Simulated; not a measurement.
# What r²SCAN and CCSD(T) cost for C4H6F2Ge

C4H6F2Ge (SMILES FC=[C]1C[CH](F)[GeH2]1) has 13 atoms, and is taken here as neutral and with spin multiplicity 1. A run at the CCSD(T)/def2-SVP level (146 basis functions) took 49 s, on 4 threads of an Arm Neoverse V1. Every run below took under a minute.

Neighbour distances include: Ge–C 1.97 to 2.02 Å, C–F 1.35 to 1.38 Å, C–C 1.33 to 1.55 Å, Ge–H 1.54 Å. Single points, run with an electronic-structure code. Each one ran with 4 threads of an Arm Neoverse V1.

| Method | Basis | Energy (hartree) | Correlation energy (hartree) | Wall time | Notes |
| --- | --- | --- | --- | --- | --- |
| MP2 | def2-TZVPP (318 functions) | −2430.67600 | −1.39769 | 11 s | 15 frozen orbitals |
| CCSD(T) | def2-SVP (146 functions) | −2429.79542 | −1.20454 | 49 s | 15 frozen orbitals |

No cost ratio is given, since the runs differ in settings.

Another geometry was used too. Neighbour distances include: Ge–C 1.96 to 2.02 Å, C–F 1.35 to 1.38 Å, C–C 1.32 to 1.54 Å, Ge–H 1.50 to 1.51 Å. Single point, computed with an electronic-structure code. Settings: def2-SVP (146 functions); no search from other starts. r²SCAN-D4 took 2.4 s on 4 threads of an Arm Neoverse V1. Result: energy −2431.93832 hartree.

The CCSD(T)/def2-SVP run was launched with `dft run input.yaml --threads 4 --pin off --max-ram 7830MiB --events-out events.jsonl --progress --plain --runs-dir runs`.

Each time is the wall time of a single run on a shared host, where other jobs can slow it. The times of the program are those of a development build of December 2026. Unless noted, its times include a search for a lower state from other starts. Results belong to these settings; their convergence is not shown here.
